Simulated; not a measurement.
# How long does B3LYP take for C3O6?

C3O6 (SMILES O=C=O.O=C=O.O=C=O) has 9 atoms, and is taken here as neutral and with spin multiplicity 1. A geometry optimisation at the B3LYP-D4/def2-TZVPP level (279 basis functions) finished in 4.6 min, on 4 threads of an AMD EPYC (Zen 3).

Neighbour distances at the start: C–O 1.17 to 1.18 Å. No bond of normal length joins CO2, CO2 and CO2, which come within 3.04 Å. Geometry optimisations, run with an electronic-structure code.

| Method | Basis | Energy (hartree) | Dipole (D) | Wall time | Hardware |
| --- | --- | --- | --- | --- | --- |
| PBE-D4 | def2-SVP (126 functions) | −564.78296 | 0.01 | 9.6 s | 4 threads, virtual AMD Turin (Zen 5) |
| r²SCAN-D4 | def2-TZVPP (279 functions) | −565.74634 | 0.00 | 4.2 min | 4 threads, AMD EPYC (Zen 3) |
| HF | 6-31G* (135 functions) | −562.90723 | 0.03 | 16 s | 4 threads, virtual AMD Turin (Zen 5) |
| B3LYP-D4 | def2-TZVPP (279 functions) | −566.02137 | 0.01 | 4.6 min | 4 threads, AMD EPYC (Zen 3) |
| PBE0-D4 | def2-TZVPP (279 functions) | −565.40828 | 0.01 | 53 s | 4 threads, virtual AMD Turin (Zen 5) |

No ratio to PBE-D4/def2-SVP is drawn for r²SCAN-D4/def2-TZVPP, B3LYP-D4/def2-TZVPP or PBE0-D4/def2-TZVPP, since the runs differ in hardware or settings.

The B3LYP-D4/def2-TZVPP run was launched with `dft run input.yaml --threads 4 --pin off --max-ram 10240MiB --backend cpu --events-out ev --progress --plain --runs-dir out`.

Times are wall-clock times, each measured once on a host shared with other jobs, which makes it rough. The times of the program are those of a development build of December 2026. Unless noted, its times include a search for a lower state from other starts. Results belong to these settings; their convergence is not shown here.
